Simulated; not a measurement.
# Timings for SnGe: PBE, HSE06 and more

The system is a crystal of composition SnGe. A run at the HSE06 level (2 atoms, 4×4×4 k mesh) took 13 s, on 4 threads of an Arm Neoverse N1. Every run below took under ten minutes.

Cell: 2 atoms, space group F-43m, edges of 4.335 Å, angles of 60°, 28.81 Å³ per atom. Single points, computed with an electronic-structure code. Settings: no spin polarisation.
- PBE (plane waves to 420 eV with PAW; 6×6×6 mesh; also bands on a path and Wannier functions): 4.3 s on 4 threads of an Arm Neoverse V1; no gap
- r²SCAN (plane waves to 500 eV with PAW; 6×6×6 mesh; also bands on a path and Wannier functions): 5.1 s on 4 threads of an Arm Neoverse V1; no gap
- HSE06 (plane waves to 420 eV with PAW; 4×4×4 mesh; also forces and stress): 13 s on 4 threads of an Arm Neoverse N1; no gap, pressure 0.6 GPa

No ratio to PBE is drawn for r²SCAN or HSE06, since the runs differ in hardware or settings.

Starting cell: 4 atoms, space group F-43m, edges of 4.327, 4.327 and 6.119 Å, angles of 90°, 28.64 Å³ per atom. Relaxation of cell and atoms, run with an electronic-structure code. Settings: plane waves to 500 eV with PAW; a 10×10×8 k mesh; no spin polarisation. r²SCAN took 7.4 min on 1 thread of an AMD EPYC (Zen 3). Result: relaxed volume 28.86 Å³/atom, no gap.

The HSE06 run was launched with `dft run input.yaml --threads 4 --pin off --max-ram 3686MiB --backend cpu --events-out ev --progress --plain --runs-dir out`.

Times are wall-clock times, each measured once on a host shared with other jobs, which makes it rough. The program was a development build of December 2026, and later builds may differ in speed. Results belong to these settings; their convergence is not shown here.
